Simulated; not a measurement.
# Timings for C2H2Cl3F3OTi: LDA, CCSD(T) and more

C2H2Cl3F3OTi (SMILES FC(F)(F)C[O][Ti]([Cl])([Cl])[Cl]) has 12 atoms, and is taken here as neutral and with spin multiplicity 1. A run at the CCSD(T)/def2-TZVPP level (404 basis functions) took 32 s, on one NVIDIA H100 GPU and 4 threads of an AMD EPYC 7R13 (Zen 3).

Neighbour distances include: Ti–Cl 2.17 to 2.18 Å, Ti–O 1.74 Å, C–F 1.33 to 1.34 Å, C–O 1.38 Å. Single points, computed with an electronic-structure code. Each run used one NVIDIA H100 GPU and 4 threads of an AMD EPYC 7R13 (Zen 3).

| Method | Basis | Energy (hartree) | Correlation energy (hartree) | HOMO–LUMO gap (eV) | Dipole (D) | Wall time | Notes |
| --- | --- | --- | --- | --- | --- | --- | --- |
| LDA | def2-TZVPP (404 functions) | −2673.18204 | – | 3.84 | – | 2.2 s |  |
| revPBE-D4 | def2-TZVPP (404 functions) | −2682.30277 | – | 3.92 | – | 2.2 s |  |
| B97M-V | def2-TZVPP (404 functions) | −2682.07173 | – | 4.35 | – | 5.5 s |  |
| r²SCAN-D4 | def2-TZVPP (404 functions) | −2682.46329 | – | 4.27 | 2.68 | 3.1 s | also forces |
| CAM-B3LYP-D4 | def2-TZVPP (404 functions) | −2682.71186 | – | 8.44 | – | 6.5 s |  |
| HSE06-D4 | def2-TZVPP (404 functions) | −2681.61060 | – | 5.31 | – | 4.2 s |  |
| PBE0-D4 | def2-TZVPP (404 functions) | −2681.66116 | – | 6.08 | – | 4.9 s |  |
| PBE-QIDH | def2-TZVPP (404 functions) | −2681.22833 | – | – | – | 4.9 s | 26 frozen orbitals |
| MP2 | def2-QZVPP (705 functions) | −2680.06207 | −2.50626 | – | – | 5.5 s | 26 frozen orbitals |
| RPA@PBE | def2-TZVPP (404 functions) | −2680.84779 | −3.54930 | – | – | 3.5 s | 26 frozen orbitals |
| CCSD(T) | def2-TZVPP (404 functions) | −2679.92915 | −2.44604 | – | – | 32 s | 26 frozen orbitals |

No ratio to LDA/def2-TZVPP is drawn for the higher levels, because of different settings or a GPU on a shared host.

The CCSD(T)/def2-TZVPP run was launched with `dft run in.yaml --threads 4 --pin off --events-out ev --progress --plain --max-ram 46080MiB --backend cuda --devices 0, --max-vram 37GiB`.

Each time is the wall time of a single run on a shared host, where other jobs can slow it. Other jobs may have used the GPU too. The times of the program are those of a development build of December 2026. Unless noted, its times include a search for a lower state from other starts. The results hold for the settings shown, and need not be converged.
